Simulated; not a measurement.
What LDA and CCSD(T) cost for GeSiNH6

GeSiNH6 (SMILES [SiH2][NH][GeH3]) has 9 atoms, and is taken here as neutral and with spin multiplicity 2. A run at the CCSD(T)/def2-TZVPP level (205 basis functions) needed 3.6 min, on 4 threads of an Arm Neoverse V2. Every run below took under five minutes.

Neighbour distances include: Ge–N 1.84 Å, Si–N 1.72 Å, Ge–H 1.53 to 1.54 Å, Si–H 1.49 to 1.50 Å. Single points, run with an electronic-structure code. Settings: unrestricted. Each run used 4 threads of an Arm Neoverse V2.

Method     Basis                       Energy (hartree)  Correlation energy (hartree)  Dipole (D)  Wall time  Notes
LDA        def2-TZVPP (205 functions)  −2420.03911       –                             –           1.3 s
revPBE-D4  def2-TZVPP (205 functions)  −2424.63822       –                             –           2.4 s
B97M-V     def2-TZVPP (205 functions)  −2424.38944       –                             –           9.5 s
r²SCAN-D4  def2-TZVPP (205 functions)  −2424.79429       –                             1.42        6.5 s      also forces
HSE06-D4   def2-TZVPP (205 functions)  −2424.40212       –                             –           3.8 s
PBE0-D4    def2-TZVPP (205 functions)  −2424.41205       –                             –           3.5 s
ωB97X-V    def2-TZVPP (205 functions)  −2424.60398       –                             –           9.0 s
PBE-QIDH   def2-TZVPP (205 functions)  −2423.98767       –                             –           5.5 s      15 frozen orbitals
MP2        def2-QZVPP (396 functions)  −2423.18870       −0.86939                      –           20 s       15 frozen orbitals
RPA@PBE    def2-TZVPP (205 functions)  −2423.20631       −1.00160                      –           6.0 s      15 frozen orbitals
CCSD(T)    def2-TZVPP (205 functions)  −2422.90560       −0.64095                      –           3.6 min    15 frozen orbitals

No ratio to LDA/def2-TZVPP is drawn for the higher levels, because of different settings or searches for a lower state.

The CCSD(T)/def2-TZVPP run was launched with:
    dft run in.yaml --threads 4 --pin off --events-out ev --progress --plain --max-ram 10444MiB

Times are wall-clock times, each measured once on a shared host, where other jobs can slow it. The times of the program are those of a development build of December 2026. Unless noted, its times include a search for a lower state from other starts. The results hold for the settings shown, and need not be converged.
